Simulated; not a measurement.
# The cost of calculations on C3H10GeOS

C3H10GeOS (SMILES CSC(C)[O][GeH3]) has 16 atoms, and is taken here as neutral and with spin multiplicity 1. A run at the CCSD(T)/def2-SVP level (156 basis functions) took 49 s, on 4 threads of an Arm Neoverse V1. Every run below took under a minute.

Neighbour distances include: Ge–O 1.81 Å, C–S 1.82 to 1.85 Å, C–O 1.40 Å, C–C 1.52 Å. Single points, run with an electronic-structure code. Each one ran with 4 threads of an Arm Neoverse V1.

| Method | Basis | Energy (hartree) | Correlation energy (hartree) | Wall time | Notes |
| --- | --- | --- | --- | --- | --- |
| MP2 | def2-TZVPP (354 functions) | −2668.48541 | −1.20832 | 12 s | 18 frozen orbitals |
| CCSD(T) | def2-SVP (156 functions) | −2667.73308 | −1.08272 | 49 s | 18 frozen orbitals |

No cost ratio is given, since the runs differ in settings.

Another geometry was used too. Neighbour distances include: Ge–O 1.77 Å, C–S 1.81 to 1.83 Å, C–O 1.38 Å, C–C 1.52 Å. Single point, run with an electronic-structure code. Settings: def2-SVP (156 functions); no search from other starts. r²SCAN-D4 took 2.5 s on 4 threads of an Arm Neoverse V1. Result: energy −2670.08081 hartree.

The CCSD(T)/def2-SVP run was launched with `dft run input.yaml --threads 4 --pin off --max-ram 7830MiB --events-out events.jsonl --progress --plain --runs-dir runs`.

Each time is the wall time of a single run on a shared host, where other jobs can slow it. The program was a development build of December 2026, and later builds may differ in speed. Unless noted, its times include a search for a lower state from other starts. Results belong to these settings; their convergence is not shown here.
